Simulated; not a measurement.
# What PBEsol and HSE06 cost for In14Ga6As20

The system is an interface cell of composition In14Ga6As20. A run at the HSE06 level (40 atoms, 3×4×1 k mesh) finished in 1.8 min, on one NVIDIA GB300 GPU and 8 threads of an Arm Neoverse V2. Every run below took under five minutes.

Cell: 40 atoms, edges of 6.570, 3.989 and 38.057 Å, angles of 90°. Single point with forces, populations and analysis of states, run with an electronic-structure code. Settings: plane waves to 420 eV with PAW; a 3×4×1 k mesh; no spin polarisation. HSE06 took 1.8 min on one NVIDIA GB300 GPU and 8 threads of an Arm Neoverse V2. Result: gap 0.39 eV, largest force 0.074 eV/Å.

Another structure of this composition, at the start: 40 atoms, edges of 6.570, 3.989 and 37.803 Å, angles of 90°. Relaxation of the atoms and part of the cell, computed with an electronic-structure code. Further output: populations. Settings: plane waves to 420 eV with PAW; a 4×6×1 k mesh; no spin polarisation. PBEsol took 34 s on one NVIDIA GB300 GPU and 8 threads of an Arm Neoverse V2. Result: gap 0.08 eV.

The HSE06 run was launched with `dft run in.yaml --threads 8 --pin off --max-ram 118750MiB --runs-dir r --events-out ev --progress --plain --backend cuda --devices 0,`.

Times are wall-clock times, each measured once on a host shared with other jobs, which makes it rough. Other jobs may have used the GPU too. The program was a development build of December 2026, and later builds may differ in speed. Gaps lie between the cell's highest filled and lowest empty level on the k mesh. The results hold for the settings shown, and need not be converged.
